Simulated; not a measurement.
# How long does CCSD(T) take for C3H8BCl?

C3H8BCl has 13 atoms, and is taken here as neutral and with spin multiplicity 1. A run at the CCSD(T)/def2-TZVPP level (278 basis functions) needed 3.7 min, on 4 threads of an Arm Neoverse V1. Every run below took under five minutes.

Neighbour distances include: C–Cl 1.86 Å, B–Cl 2.13 Å, C–C 1.50 to 1.52 Å, B–C 1.56 Å. Single points, run with an electronic-structure code. Each run used 4 threads of an Arm Neoverse V1.

| Method | Basis | Energy (hartree) | Correlation energy (hartree) | HOMO–LUMO gap (eV) | Dipole (D) | Wall time | Notes |
| --- | --- | --- | --- | --- | --- | --- | --- |
| PBE-D4 | def2-TZVPP (278 functions) | −603.83783 | – | 5.90 | 2.05 | 2.9 s | also forces |
| r²SCAN-D4 | def2-TZVPP (278 functions) | −604.11070 | – | 6.53 | 2.10 | 6.0 s | also forces |
| PBE0-D4 | def2-TZVPP (278 functions) | −603.90474 | – | 8.28 | – | 3.5 s |  |
| ωB97M-V | def2-TZVPP (278 functions) | −604.12311 | – | 12.41 | 2.04 | 14 s | also forces |
| ωB97X-V | def2-TZVPP (278 functions) | −604.12764 | – | 12.82 | – | 9.0 s |  |
| B2PLYP | def2-TZVPP (278 functions) | −603.95825 | – | – | – | 6.5 s | 9 frozen orbitals |
| MP2 | def2-QZVPP (538 functions) | −603.39274 | −0.88315 | – | – | 31 s | 9 frozen orbitals |
| CCSD(T) | def2-TZVPP (278 functions) | −603.41021 | −0.92010 | – | – | 3.7 min | 9 frozen orbitals |

On like hardware and at like settings, r²SCAN-D4/def2-TZVPP took about 2.1 times as long as PBE-D4/def2-TZVPP, and ωB97M-V/def2-TZVPP about 4.6 times. No ratio to PBE-D4/def2-TZVPP is drawn for the other higher levels, since the runs differ in settings.

The CCSD(T)/def2-TZVPP run was launched with `dft run in.yaml --threads 4 --pin off --events-out ev --progress --plain --max-ram 10444MiB`.

Each time is the wall time of a single run on a host shared with other jobs, which makes it rough. The times of the program are those of a development build of December 2026. Unless noted, its times include a search for a lower state from other starts. The results hold for the settings shown, and need not be converged.
